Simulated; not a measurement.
# How long does r²SCAN take for CH8ClSi3?

CH8ClSi3 (SMILES [SiH3]C[SiH+][SiH2]Cl) has 13 atoms, and is taken here with a charge of +1 and with spin multiplicity 1. A run at the r²SCAN-D4/def2-SVP level (126 basis functions) took 1.4 s, on 2 threads of an Intel Xeon 6975P-C (Granite Rapids). Every run below took under ten seconds.

Neighbour distances include: Si–Cl 1.99 Å, Si–Si 2.37 Å, Si–C 1.86 to 1.97 Å, Si–H 1.46 to 1.47 Å. Single points, computed with an electronic-structure code. Hardware for each run: 2 threads of an Intel Xeon 6975P-C (Granite Rapids).
- r²SCAN-D4 (def2-SVP, 126 functions; no search from other starts): 1.4 s; energy −1370.74996 hartree, HOMO–LUMO gap 3.07 eV
- HF (STO-3G, 49 functions): 0.22 s; energy −1353.33802 hartree

No cost ratio is given, since the runs differ in settings.

The r²SCAN-D4/def2-SVP run was launched with `dft run input.yaml --threads 2 --pin off --max-ram 4350MiB --events-out events.jsonl --progress --plain --runs-dir runs`.

Times are wall-clock times, each measured once on a shared host, where other jobs can slow it. The times of the program are those of a development build of December 2026. Unless noted, its times include a search for a lower state from other starts. Results belong to these settings; their convergence is not shown here.
